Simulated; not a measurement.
# What HF and r²SCAN cost for CH6BFN

CH6BFN (SMILES [BH3-][NH2+][CH]F) has 10 atoms, and is taken here as neutral and with spin multiplicity 2. A run at the r²SCAN-D4/def2-SVP level (86 basis functions) needed 1.8 s, on 2 threads of an Arm Neoverse V2. Every run below took under ten seconds.

Neighbour distances include: C–F 1.35 Å, C–N 1.41 Å, B–N 1.71 Å, N–H 1.02 Å. Single points, run with an electronic-structure code. Settings: unrestricted. Each one ran with 2 threads of an Arm Neoverse V2.

| Method | Basis | Energy (hartree) | Wall time | Notes |
| --- | --- | --- | --- | --- |
| r²SCAN-D4 | def2-SVP (86 functions) | −220.79310 | 1.8 s | no search from other starts |
| HF | STO-3G (26 functions) | −216.98711 | 0.10 s |  |

No cost ratio is given, since the runs differ in settings.

The r²SCAN-D4/def2-SVP run was launched with `dft run input.yaml --threads 2 --pin off --max-ram 4350MiB --events-out events.jsonl --progress --plain --runs-dir runs`.

Times are wall-clock times, each measured once on a host shared with other jobs, which makes it rough. The program was a development build of December 2026, and later builds may differ in speed. Unless noted, its times include a search for a lower state from other starts. The results hold for the settings shown, and need not be converged.
